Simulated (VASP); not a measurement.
# TaSn: results and run times by method

The system is a crystal of composition TaSn. A run at the r²SCAN level (6 atoms, 6×6×6 k mesh) finished in 3.0 min in VASP, with 4 MPI ranks on an AMD EPYC 9R45 (Zen 5).

Cell: 6 atoms, space group P6/mmm, edges of 5.793, 5.793 and 4.831 Å, angles of 90°, 90° and 120°, 23.40 Å³ per atom. Single points with forces and stress, computed with VASP 6.6.1. Settings: plane waves to 520 eV with PAW (Sn_d, Ta_pv); a 6×6×6 k mesh; no spin polarisation.

| Method | Gap (eV) | Pressure (GPa) | Wall time | Hardware | Notes |
| --- | --- | --- | --- | --- | --- |
| PBE | none | 0.0 | 11 min | 1 MPI rank, Intel Xeon Platinum 8259CL (Cascade Lake) | also bands on a path |
| r²SCAN | none | −1.8 | 3.0 min | 4 MPI ranks, AMD EPYC 9R45 (Zen 5) |  |

No ratio is drawn from the two times, since the runs differ in hardware and settings.

The r²SCAN run was launched with `mpirun -np 4 vasp_std > vasp.out`.

Each time is the wall time of a single run on a shared host, where other jobs can slow it. The results hold for the settings shown, and need not be converged.
